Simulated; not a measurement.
# Timings for Ti32CuO64: PBE, HSE06 and more

The system is a supercell of composition Ti32CuO64 with a charge of +1 per cell. A run at the HSE06 level (97 atoms, 1×1×1 k mesh) took 5.1 min, on 8 threads of an Arm Neoverse V1.

Cell: 97 atoms, edges of 11.017, 11.017 and 13.134 Å, angles of 53.4°, 53.4° and 73.2°, 10.54 Å³ per atom. Single points with forces, run with an electronic-structure code. Settings: no spin polarisation. Each one ran with 8 threads of an Arm Neoverse V1.
- PBE (plane waves to 420 eV with PAW (an earlier set); 1×1×1 shifted mesh): 25 s; gap 1.14 eV, largest force 0.118 eV/Å
- r²SCAN (plane waves to 500 eV with PAW (an earlier set); 1×1×1 mesh): 23 s; gap 1.21 eV, largest force 0.211 eV/Å
- HSE06 (plane waves to 420 eV with PAW (an earlier set); 1×1×1 mesh): 5.1 min; gap 2.35 eV, largest force 0.386 eV/Å

No ratio to PBE is drawn for r²SCAN or HSE06, since the runs differ in settings.

The HSE06 run was launched with `dft run input.yaml --threads 8 --pin off --max-ram 19783MiB --backend cpu --events-out ev --progress --plain --runs-dir out`.

Times are wall-clock times, each measured once on a host shared with other jobs, which makes it rough. The program was a development build of December 2026, and later builds may differ in speed. Gaps lie between the cell's highest filled and lowest empty level on the k mesh. The 1×1×1 mesh is coarse, and a denser one would cost more. Results belong to these settings; their convergence is not shown here.
